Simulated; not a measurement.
# BNHO at 3 levels of theory: results, times and hardware

BNHO (SMILES [N]=BO) has 4 atoms, and is taken here as neutral and with spin multiplicity 2. A run at the CCSD(T)/def2-TZVPP level (107 basis functions) finished in 11 s, on 1 thread of an Intel Xeon 6975P-C (Granite Rapids). Every run below took under a minute.

Neighbour distances: B–O 1.31 Å, B–N 1.32 Å, O–H 0.97 Å. Single points, run with an electronic-structure code. Settings: unrestricted. Hardware for each run: 1 thread of an Intel Xeon 6975P-C (Granite Rapids).
- PBE0 (def2-TZVPD, 123 functions; also forces): 4.2 s; energy −155.26211 hartree, dipole 4.14 D
- CCSD(T) (def2-TZVPP, 107 functions; 3 frozen orbitals): 11 s; energy −155.14039 hartree, correlation energy −0.51717 hartree

No ratio is drawn from the two times, since the runs differ in settings.

Another geometry was used too. Neighbour distances: B–O 1.30 Å, B–N 1.27 Å, O–H 0.95 Å. Single point, run with an electronic-structure code. Settings: def2-SVP (47 functions); unrestricted; no search from other starts. r²SCAN-D4 took 1.1 s on 1 thread of an Intel Xeon 6975P-C (Granite Rapids). Result: energy −155.16977 hartree.

The CCSD(T)/def2-TZVPP run was launched with `dft run input.yaml --threads 1 --pin off --max-ram 2610MiB --events-out events.jsonl --progress --plain --runs-dir runs`.

Times are wall-clock times, each measured once on a shared host, where other jobs can slow it. The times of the program are those of a development build of December 2026. Unless noted, its times include a search for a lower state from other starts. The results hold for the settings shown, and need not be converged.
